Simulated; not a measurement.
# How long does PBE0 take for B3H9?

B3H9 has 12 atoms, and is taken here with a charge of −1 and with spin multiplicity 2. A run at the PBE0-D4/def2-TZVPD level (192 basis functions) needed 8.5 s, on 4 threads of an Arm Neoverse V1, building on an earlier run. Every run below took under a minute.

Neighbour distances: B–B 1.91 to 1.92 Å, B–H 1.19 to 1.32 Å. Single points, computed with an electronic-structure code. Settings: def2-TZVPD (192 functions); unrestricted; no search from other starts; started from an earlier run. Each run used 4 threads of an Arm Neoverse V1.

| Method | Energy (hartree) | Wall time |
| --- | --- | --- |
| PBE-D4 | −79.75428 | 7.0 s |
| r²SCAN-D4 | −79.83337 | 16 s |
| PBE0-D4 | −79.78030 | 8.5 s |

No ratio to PBE-D4 is drawn for r²SCAN-D4 or PBE0-D4, because of a start from an earlier run. The highest filled level lies above zero in at least one run, where the extra charge is then held only by the finite basis.

The PBE0-D4 run was launched with `dft run in.yaml --threads 4 --pin off --events-out ev --progress --plain --max-ram 3916MiB`.

Times are wall-clock times, each measured once on a host shared with other jobs, which makes it rough. The times of the program are those of a development build of December 2026. Results belong to these settings; their convergence is not shown here.
